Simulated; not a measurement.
# C5H10OSi: results and run times by method

C5H10OSi (SMILES C=C(C=C[SiH3])OC) has 17 atoms, and is taken here as neutral and with spin multiplicity 1. A run at the CCSD(T)/def2-SVP level (152 basis functions) needed 95 s, on 2 threads of an Intel Xeon at 2.5 GHz (Skylake/Cascade Lake). Every run below took under five minutes.

Neighbour distances include: Si–C 1.89 Å, C–O 1.36 to 1.41 Å, C–C 1.35 to 1.47 Å, Si–H 1.49 to 1.50 Å. Single points, run with an electronic-structure code. Each one ran with 2 threads of an Intel Xeon at 2.5 GHz (Skylake/Cascade Lake).

| Method | Basis | Energy (hartree) | Correlation energy (hartree) | Wall time | Notes |
| --- | --- | --- | --- | --- | --- |
| MP2 | def2-TZVPP (368 functions) | −560.19865 | −1.18090 | 51 s | 11 frozen orbitals |
| CCSD(T) | def2-SVP (152 functions) | −559.68121 | −1.06911 | 95 s | 11 frozen orbitals |

No ratio is drawn from the two times, since the runs differ in settings.

Another geometry was used too. Neighbour distances include: Si–C 1.87 Å, C–O 1.36 to 1.40 Å, C–C 1.33 to 1.46 Å, Si–H 1.46 to 1.47 Å. Single point, run with an electronic-structure code. Settings: def2-SVP (152 functions); no search from other starts. r²SCAN-D4 took 5.4 s on 2 threads of an Intel Xeon at 2.5 GHz (Skylake/Cascade Lake). Result: energy −560.73158 hartree, HOMO–LUMO gap 4.04 eV.

The CCSD(T)/def2-SVP run was launched with `dft run input.yaml --threads 2 --pin off --max-ram 5220MiB --events-out events.jsonl --progress --plain --runs-dir runs`.

Each time is the wall time of a single run on a shared host, where other jobs can slow it. The times of the program are those of a development build of December 2026. Unless noted, its times include a search for a lower state from other starts. The results hold for the settings shown, and need not be converged.
